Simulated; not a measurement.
How long does HSE06 take for CdCl2?

The system is a crystal of composition CdCl2. A run at the HSE06 level (6 atoms, 2×2×4 k mesh) took 31 s, on 4 threads of an Arm Neoverse N1. Every run below took under a minute.

Cell: 6 atoms, space group P4_2/mnm, edges of 6.233, 6.233 and 3.930 Å, angles of 90°, 25.45 Å³ per atom. Single points with forces and stress, run with an electronic-structure code. Settings: no spin polarisation.

Method  Basis        k mesh  Gap (eV)  Pressure (GPa)  Largest force (eV/Å)  Wall time  Hardware                    Notes
PBE     PAW, 420 eV  4×4×4   2.47      1.6             0.007                 3.3 s      4 threads, Arm Neoverse N1
r²SCAN  PAW, 500 eV  4×4×6   3.16      0.0             0.000                 13 s       2 threads, Arm Neoverse V2  also bands on a path
HSE06   PAW, 420 eV  2×2×4   3.92      0.5             0.051                 31 s       4 threads, Arm Neoverse N1

No ratio to PBE is drawn for r²SCAN or HSE06, since the runs differ in hardware or settings.

The HSE06 run was launched with:
    dft run input.yaml --threads 4 --pin off --max-ram 4608MiB --backend cpu --events-out ev --progress --plain --runs-dir out

Times are wall-clock times, each measured once on a host shared with other jobs, which makes it rough. The times of the program are those of a development build of December 2026. Gaps are read on the k mesh, which can miss the band edges. The results hold for the settings shown, and need not be converged.
